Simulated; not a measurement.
# What r²SCAN and PBE0 cost for SiN2F

SiN2F (SMILES F[Si]1=N[N-]1) has 4 atoms, and is taken here with a charge of −1 and with spin multiplicity 3, which need not be its ground state. A run at the PBE0/def2-TZVPD level (157 basis functions) took 2.5 s, on 2 threads of an Intel Xeon 6975P-C (Granite Rapids). Every run below took under ten seconds.

Neighbour distances: Si–F 1.75 Å, Si–N 1.91 Å, N–N 1.23 Å. Single point, run with an electronic-structure code. Settings: def2-TZVPD (157 functions); unrestricted. PBE0 took 2.5 s on 2 threads of an Intel Xeon 6975P-C (Granite Rapids). Result: energy −498.59575 hartree.

Another geometry was used too. Neighbour distances: Si–F 1.80 Å, Si–N 1.83 Å, N–N 1.24 Å. Single point, computed with an electronic-structure code. Settings: def2-SVPD (87 functions); unrestricted; no search from other starts. r²SCAN-D4 took 1.1 s on 2 threads of an Intel Xeon 6975P-C (Granite Rapids). Result: energy −498.46462 hartree.

The highest filled level lies above zero in at least one run, where the extra charge is then held only by the finite basis.

The PBE0/def2-TZVPD run was launched with `dft run input.yaml --threads 2 --pin off --max-ram 4350MiB --events-out events.jsonl --progress --plain --runs-dir runs`.

Each time is the wall time of a single run on a host shared with other jobs, which makes it rough. The program was a development build of December 2026, and later builds may differ in speed. Unless noted, its times include a search for a lower state from other starts. Results belong to these settings; their convergence is not shown here.
